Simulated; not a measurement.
# Rb3AsF6 at 2 levels of theory: results, times and hardware

The system is a periodic cell of composition Rb3AsF6. A relaxation of cell and atoms at the r²SCAN+rVV10 level (10 atoms, 4×4×4 k mesh) finished in 4.0 min, on 4 threads of an Arm Neoverse V1. Every run below took under five minutes.

Starting cell: 10 atoms, edges of 7.010, 7.013 and 7.015 Å, angles of 101.8°, 101.9° and 101.9°, 31.91 Å³ per atom. Relaxation of cell and atoms, run with an electronic-structure code. Settings: plane waves to 500 eV with PAW; a 4×4×4 k mesh; no spin polarisation. r²SCAN+rVV10 took 4.0 min on 4 threads of an Arm Neoverse V1. Result: relaxed volume 30.73 Å³/atom, gap 4.24 eV.

Starting cell: 10 atoms, space group P-1, edges of 7.112, 7.130 and 7.135 Å, angles of 102.2°, 102.4° and 103.3°, 33.08 Å³ per atom. Relaxation of cell and atoms, run with an electronic-structure code. Settings: plane waves to 420 eV with PAW; a 4×4×4 k mesh; no spin polarisation. PBEsol took 69 s on 4 threads of an Arm Neoverse V1. Result: relaxed volume 31.91 Å³/atom, gap 3.93 eV.

The r²SCAN+rVV10 run was launched with `dft run input.yaml --threads 4 --pin off --max-ram 4608MiB --backend cpu --events-out ev --progress --plain --runs-dir out`.

Times are wall-clock times, each measured once on a shared host, where other jobs can slow it. The program was a development build of December 2026, and later builds may differ in speed. Gaps are read on the k mesh, which can miss the band edges. The results hold for the settings shown, and need not be converged.
